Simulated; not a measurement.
# CH5BGeZn at 4 levels of theory: results, times and hardware

CH5BGeZn has 9 atoms, and is taken here as neutral and with spin multiplicity 1. A run at the CCSD(T)/def2-SVP level (116 basis functions) took 26 s, on 2 threads of an Arm Neoverse V1. Every run below took under a minute.

Neighbour distances include: Zn–Ge 2.47 Å, Ge–C 2.08 Å, Zn–B 2.40 Å, B–C 1.53 Å. Single points, run with an electronic-structure code. Hardware for each run: 2 threads of an Arm Neoverse V1.

| Method | Basis | Energy (hartree) | Correlation energy (hartree) | HOMO–LUMO gap (eV) | Dipole (D) | Wall time | Notes |
| --- | --- | --- | --- | --- | --- | --- | --- |
| PBE0 | def2-TZVPD (224 functions) | −3921.75394 | – | 3.64 | 2.19 | 12 s | also forces |
| MP2 | def2-TZVPP (244 functions) | −3919.97687 | −1.38228 | – | – | 12 s | 16 frozen orbitals |
| CCSD(T) | def2-SVP (116 functions) | −3918.89081 | −0.87504 | – | – | 26 s | 16 frozen orbitals |

No ratio to PBE0/def2-TZVPD is drawn for MP2/def2-TZVPP or CCSD(T)/def2-SVP, since the runs differ in settings.

Another geometry was used too. Neighbour distances include: Zn–Ge 2.37 Å, Ge–C 2.05 Å, Zn–B 2.37 Å, B–C 1.54 Å. Single point, run with an electronic-structure code. Settings: def2-SVP (116 functions); no search from other starts. r²SCAN-D4 took 2.9 s on 2 threads of an Arm Neoverse V1. Result: energy −3921.69458 hartree.

The CCSD(T)/def2-SVP run was launched with `dft run input.yaml --threads 2 --pin off --max-ram 4350MiB --events-out events.jsonl --progress --plain --runs-dir runs`.

Each time is the wall time of a single run on a host shared with other jobs, which makes it rough. The times of the program are those of a development build of December 2026. Unless noted, its times include a search for a lower state from other starts. The results hold for the settings shown, and need not be converged.
